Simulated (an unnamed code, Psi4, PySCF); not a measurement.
# C2H6Zn at 13 levels of theory: results, times and hardware

C2H6Zn (SMILES C[CH2][ZnH]) has 9 atoms, and is taken here as neutral and with spin multiplicity 1. A run at the CCSD(T)/def2-TZVPP level (210 basis functions) finished in 50 s in the unnamed code, on 4 threads of an Arm Neoverse V2.

Neighbour distances: Zn–C 1.95 Å, C–C 1.53 Å, Zn–H 1.55 Å, C–H 1.09 to 1.10 Å. Single points, computed with the unnamed code. Each run used 4 threads of an Arm Neoverse V2.

| Method | Basis | Energy (hartree) | Correlation energy (hartree) | HOMO–LUMO gap (eV) | Dipole (D) | Wall time | Notes |
| --- | --- | --- | --- | --- | --- | --- | --- |
| BLYP-D4 | def2-TZVPP (210 functions) | −1859.26889 | – | 4.76 | – | 1.6 s |  |
| revPBE-D4 | def2-TZVPP (210 functions) | −1859.09700 | – | 4.87 | – | 1.4 s |  |
| B97M-V | def2-TZVPP (210 functions) | −1858.87027 | – | 5.15 | – | 6.5 s |  |
| r²SCAN-D4 | def2-TZVPP (210 functions) | −1859.15689 | – | 5.44 | 0.61 | 3.4 s | also forces |
| HSE06-D4 | def2-TZVPP (210 functions) | −1858.86765 | – | 5.92 | – | 2.1 s |  |
| PBE0-D4 | def2-TZVPP (210 functions) | −1858.87514 | – | 6.68 | – | 2.0 s |  |
| ωB97X-V | def2-TZVPP (210 functions) | −1859.03059 | – | 10.68 | – | 5.5 s |  |
| PBE-QIDH | def2-TZVPP (210 functions) | −1858.61353 | – | – | – | 3.5 s | 11 frozen orbitals |
| MP2 | def2-QZVPP (394 functions) | −1858.01032 | −0.93868 | – | – | 12 s | 11 frozen orbitals |
| RPA@PBE | def2-TZVPP (210 functions) | −1858.25474 | −1.28470 | – | – | 3.1 s | 11 frozen orbitals |
| CCSD(T) | def2-TZVPP (210 functions) | −1857.91897 | −0.89246 | – | – | 50 s | 11 frozen orbitals |

With matching settings and hardware, PBE-QIDH/def2-TZVPP took about 2.3 times as long as BLYP-D4/def2-TZVPP, RPA@PBE/def2-TZVPP about 2.0 times and CCSD(T)/def2-TZVPP about 32 times. No ratio to BLYP-D4/def2-TZVPP is drawn for r²SCAN-D4/def2-TZVPP or MP2/def2-QZVPP, since the runs differ in settings.

Neighbour distances: Zn–C 1.95 Å, C–C 1.53 Å, Zn–H 1.55 Å, C–H 1.09 to 1.10 Å. Single points, computed with PySCF 2.14.0. Settings: def2-TZVPP (210 functions); density fitting. Each one ran with 2 threads of an Intel Xeon Platinum 8488C (Sapphire Rapids).

| Method | Energy (hartree) | Correlation energy (hartree) | HOMO–LUMO gap (eV) | Dipole (D) | Notes |
| --- | --- | --- | --- | --- | --- |
| PBE-D4 | −1858.84202 | – | 4.84 | 0.65 |  |
| r²SCAN-D4 | −1859.15695 | – | 5.44 | 0.61 |  |
| B3LYP-D4 | −1859.29197 | – | 6.22 | 0.60 |  |
| PBE-QIDH | −1858.73121 | – | – | – | 7 frozen orbitals |
| MP2 | −1858.23756 | −1.21115 | – | – | 7 frozen orbitals |
| CCSD(T) | −1858.21657 | −1.19016 | – | – | 7 frozen orbitals |

MP2 gives 102 % of the correlation energy of CCSD(T).

Neighbour distances: Zn–C 1.95 Å, C–C 1.53 Å, Zn–H 1.55 Å, C–H 1.09 to 1.10 Å. Single points, run with Psi4 1.11. Settings: density fitting. Each run used 2 threads of an AMD EPYC 7R43 (Zen 3).

| Method | Basis | Energy (hartree) | Correlation energy (hartree) | HOMO–LUMO gap (eV) | Dipole (D) | Notes |
| --- | --- | --- | --- | --- | --- | --- |
| PBE-D4 | def2-TZVPP (210 functions) | −1858.84204 | – | 4.84 | 0.65 |  |
| r²SCAN-D4 | def2-TZVPP (210 functions) | −1859.15718 | – | 5.44 | 0.61 |  |
| B3LYP-D4 | def2-TZVPP (210 functions) | −1859.29198 | – | 6.22 | 0.60 |  |
| MP2 | def2-QZVPP (394 functions) | −1858.34946 | −1.27793 | – | – | 7 frozen orbitals; density fitting for correlation |
| CCSD(T) | def2-TZVPP (210 functions) | −1858.21658 | −1.19016 | – | – | 7 frozen orbitals; density fitting for correlation |

No ratio to PBE-D4/def2-TZVPP is drawn for the higher levels, since the runs differ in settings.

The CCSD(T)/def2-TZVPP (unnamed code) run was launched with `dft run in.yaml --threads 4 --pin off --events-out ev --progress --plain --max-ram 10444MiB`.

Each time is the wall time of a single run on a shared host, where other jobs can slow it. The unnamed code was a development build of December 2026, and later builds may differ in speed. Unless noted, its times include a search for a lower state from other starts. Results belong to these settings; their convergence is not shown here.
